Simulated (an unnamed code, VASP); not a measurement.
# Timings for AuCd: PBE and more

The system is a crystal of composition AuCd.

Starting cell: 4 atoms, space group Pmma, edges of 4.764, 3.154 and 4.864 Å, angles of 90°, 18.27 Å³ per atom. Relaxations of cell and atoms, run with the unnamed code. Settings: a 10×14×10 k mesh; no spin polarisation.

| Method | Basis | Relaxed volume (Å³/atom) | Gap (eV) | Wall time | Hardware |
| --- | --- | --- | --- | --- | --- |
| PBE | PAW, 420 eV | 19.43 | none | 2.1 min | 4 threads, Arm Neoverse V1 |
| PBEsol | PAW, 420 eV | 18.17 | none | 10 min | 1 thread, Arm Neoverse V1 |
| r²SCAN | PAW, 500 eV | 18.81 | none | 19 min | 1 thread, Arm Neoverse V1 |

No ratio to PBE is drawn for r²SCAN, since the runs differ in hardware and settings.

Another cell: 4 atoms, space group Pmma, edges of 4.768, 3.157 and 4.868 Å, angles of 90°, 18.32 Å³ per atom. Single point with forces, stress and fields on a grid, run with VASP 6.6.1. Settings: plane waves to 400 eV with PAW (Au, Cd); a 2×4×2 k mesh; no spin polarisation. HSE06 result: no gap, pressure 1.9 GPa, largest force 0.139 eV/Å.

Each step of the HSE06 run was launched with `mpirun -np 1 vasp_std > vasp.out`.

Each time is the wall time of a single run on a host shared with other jobs, which makes it rough. The times of the unnamed code are those of a development build of December 2026. The 2×4×2 mesh is coarse. The results hold for the settings shown, and need not be converged.
